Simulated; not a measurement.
# Timings for GaGeSiH4: r²SCAN, CCSD(T) and more

GaGeSiH4 (SMILES [SiH2]1[Ga][GeH2]1) has 7 atoms, and is taken here as neutral and with spin multiplicity 2. A run at the CCSD(T)/def2-SVP level (102 basis functions) finished in 23 s, on 2 threads of an Arm Neoverse V2. Every run below took under a minute.

Neighbour distances include: Ga–Ge 2.83 Å, Ge–Si 2.46 Å, Ga–Si 2.61 Å, Ge–H 1.66 Å. Single points, computed with an electronic-structure code. Settings: unrestricted. Hardware for each run: 2 threads of an Arm Neoverse V2.

| Method | Basis | Energy (hartree) | Correlation energy (hartree) | Wall time | Notes |
| --- | --- | --- | --- | --- | --- |
| MP2 | def2-TZVPP (194 functions) | −4290.41576 | −0.58302 | 11 s | 23 frozen orbitals |
| CCSD(T) | def2-SVP (102 functions) | −4289.78315 | −0.56893 | 23 s | 23 frozen orbitals |

No ratio is drawn from the two times, since the runs differ in settings.

Another geometry was used too. Neighbour distances include: Ga–Ge 2.76 Å, Ge–Si 2.51 Å, Ga–Si 2.73 Å, Ge–H 1.60 to 1.79 Å. Single point, computed with an electronic-structure code. Settings: def2-SVP (102 functions); unrestricted; no search from other starts. r²SCAN-D4 took 3.9 s on 2 threads of an Arm Neoverse V2. Result: energy −4293.04837 hartree.

The CCSD(T)/def2-SVP run was launched with `dft run input.yaml --threads 2 --pin off --max-ram 4350MiB --events-out events.jsonl --progress --plain --runs-dir runs`.

Each time is the wall time of a single run on a host shared with other jobs, which makes it rough. The program was a development build of December 2026, and later builds may differ in speed. Unless noted, its times include a search for a lower state from other starts. Results belong to these settings; their convergence is not shown here.
